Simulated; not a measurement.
The cost of calculations on Mg4SeS3

The system is a crystal of composition Mg4SeS3. A run at the r²SCAN level (8 atoms, 4×4×4 k mesh) needed 12 s, on 2 threads of an Arm Neoverse V1. Every run below took under a minute.

Cell: 8 atoms, space group P-43m, edges of 5.732 Å, angles of 90°, 23.54 Å³ per atom. Single points with forces, stress and bands on a path, run with an electronic-structure code. Settings: a 4×4×4 k mesh; no spin polarisation. Each run used 2 threads of an Arm Neoverse V1.

Method  Basis        Gap (eV)  Pressure (GPa)  Largest force (eV/Å)  Wall time
PBE     PAW, 420 eV  3.08      1.1             0.027                 5.3 s
r²SCAN  PAW, 500 eV  3.66      0.0             0.000                 12 s

No ratio is drawn from the two times, since the runs differ in settings.

The r²SCAN run was launched with:
    dft run input.yaml --threads 2 --pin off --max-ram 3686MiB --backend cpu --events-out ev --progress --plain --runs-dir out

Times are wall-clock times, each measured once on a host shared with other jobs, which makes it rough. The program was a development build of December 2026, and later builds may differ in speed. Gaps are read on the k mesh, which can miss the band edges. Results belong to these settings; their convergence is not shown here.
